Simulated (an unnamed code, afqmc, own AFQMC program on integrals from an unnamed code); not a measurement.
C2H5AlBr at 16 levels of theory: results, times and hardware

C2H5AlBr (SMILES C[CH2][Al][Br]) has 9 atoms, and is taken here as neutral and with spin multiplicity 2. A run at the CCSD(T)/def2-TZVPP level (222 basis functions) took 3.5 min in the unnamed code, on 4 threads of an Intel Xeon at 2.8 GHz.

Neighbour distances: Al–Br 2.29 Å, Al–C 1.98 Å, C–C 1.52 Å, C–H 1.09 to 1.10 Å. Single points, run with the unnamed code. Settings: unrestricted. Hardware for each run: 4 threads of an Intel Xeon at 2.8 GHz.

Method     Basis                       Energy (hartree)  Correlation energy (hartree)  Dipole (D)  Wall time  Notes
LDA        def2-TZVPP (222 functions)  −2890.50455       –                             –           1.4 s
revPBE-D4  def2-TZVPP (222 functions)  −2895.59833       –                             –           2.5 s
B97M-V     def2-TZVPP (222 functions)  −2895.35445       –                             –           9.0 s
r²SCAN-D4  def2-TZVPP (222 functions)  −2895.78757       –                             2.12        6.0 s      also forces
HSE06-D4   def2-TZVPP (222 functions)  −2895.36563       –                             –           4.3 s
PBE0-D4    def2-TZVPP (222 functions)  −2895.37259       –                             –           3.9 s
ωB97X-V    def2-TZVPP (222 functions)  −2895.57353       –                             –           10 s
PBE-QIDH   def2-TZVPP (222 functions)  −2894.95681       –                             –           6.5 s      16 frozen orbitals
MP2        def2-QZVPP (423 functions)  −2894.15096       −1.02672                      –           25 s       16 frozen orbitals
RPA@PBE    def2-TZVPP (222 functions)  −2894.14035       −1.12414                      –           5.5 s      16 frozen orbitals
CCSD(T)    def2-TZVPP (222 functions)  −2893.80859       −0.74413                      –           3.5 min    16 frozen orbitals

No ratio to LDA/def2-TZVPP is drawn for the higher levels, because of different settings or searches for a lower state.

Another geometry was used too. Neighbour distances: Al–Br 2.29 Å, Al–C 1.99 Å, C–C 1.52 Å, C–H 1.10 to 1.11 Å. Single points, run with the unnamed code. Settings: unrestricted. Hardware for each run: one NVIDIA H100 GPU and 1 thread of an AMD EPYC 7R13 (Zen 3).

Method   Basis                       Energy (hartree)  Correlation energy (hartree)  Wall time  Notes
PBE      def2-TZVP (177 functions)   −2895.23659       –                             9.5 s
r²SCAN   def2-TZVP (177 functions)   −2895.78334       –                             12 s
PBE0     def2-TZVP (177 functions)   −2895.36451       –                             12 s
B2PLYP   def2-TZVP (177 functions)   −2895.25609       –                             14 s       21 frozen orbitals
CCSD(T)  def2-TZVPP (222 functions)  −2893.70104       −0.63671                      24 s       21 frozen orbitals

No ratio to PBE/def2-TZVP is drawn for the higher levels, because of different settings or searches for a lower state.

The geometry is the same as just above. Single point, computed with afqmc (an in-house AFQMC program). Settings: def2-SVP (103 functions); unrestricted; 23 correlated electrons; integrals made beforehand. AFQMC/CISD (phaseless, with the CISD trial state; statistical error 0.31 millihartree) result: energy −2893.09094 hartree.

The CCSD(T)/def2-TZVPP (CPU) run was launched with:
    dft run in.yaml --threads 4 --pin off --events-out ev --progress --plain --max-ram 10444MiB

Times are wall-clock times, each measured once on a shared host, where other jobs can slow it. The times of the unnamed code are those of a development build of December 2026. Unless noted, its times include a search for a lower state from other starts. The results hold for the settings shown, and need not be converged.
